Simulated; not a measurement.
# What r²SCAN and CCSD(T) cost for NaNH2O

NaNH2O (SMILES [NH2+]1[O][Na-]1) has 5 atoms, and is taken here as neutral and with spin multiplicity 1. A run at the CCSD(T)/def2-TZVPP level (122 basis functions) needed 21 s, on 1 thread of an Arm Neoverse V1.

Neighbour distances: Na–O 2.04 Å, Na–N 2.25 Å, N–O 1.42 Å, N–H 1.03 Å. Single points, run with an electronic-structure code. Hardware for each run: 1 thread of an Arm Neoverse V1.

| Method | Basis | Energy (hartree) | Correlation energy (hartree) | HOMO–LUMO gap (eV) | Dipole (D) | Wall time | Notes |
| --- | --- | --- | --- | --- | --- | --- | --- |
| PBE0 | def2-TZVPD (130 functions) | −293.23696 | – | 3.09 | 6.27 | 3.6 s | also forces |
| CCSD(T) | def2-TZVPP (122 functions) | −292.99614 | −0.66969 | – | – | 21 s | 3 frozen orbitals |

No ratio is drawn from the two times, since the runs differ in settings.

Another geometry was used too. Neighbour distances: Na–O 1.83 Å, Na–N 2.30 Å, N–O 1.46 Å, N–H 1.03 Å. Single point, computed with an electronic-structure code. Settings: def2-SVP (53 functions); no search from other starts. r²SCAN-D4 took 1.8 s on 1 thread of an AMD EPYC 7R43 (Zen 3). Result: energy −293.14785 hartree, HOMO–LUMO gap 1.65 eV.

The CCSD(T)/def2-TZVPP run was launched with `dft run input.yaml --threads 1 --pin off --max-ram 2610MiB --events-out events.jsonl --progress --plain --runs-dir runs`.

Each time is the wall time of a single run on a host shared with other jobs, which makes it rough. The program was a development build of December 2026, and later builds may differ in speed. Unless noted, its times include a search for a lower state from other starts. Results belong to these settings; their convergence is not shown here.
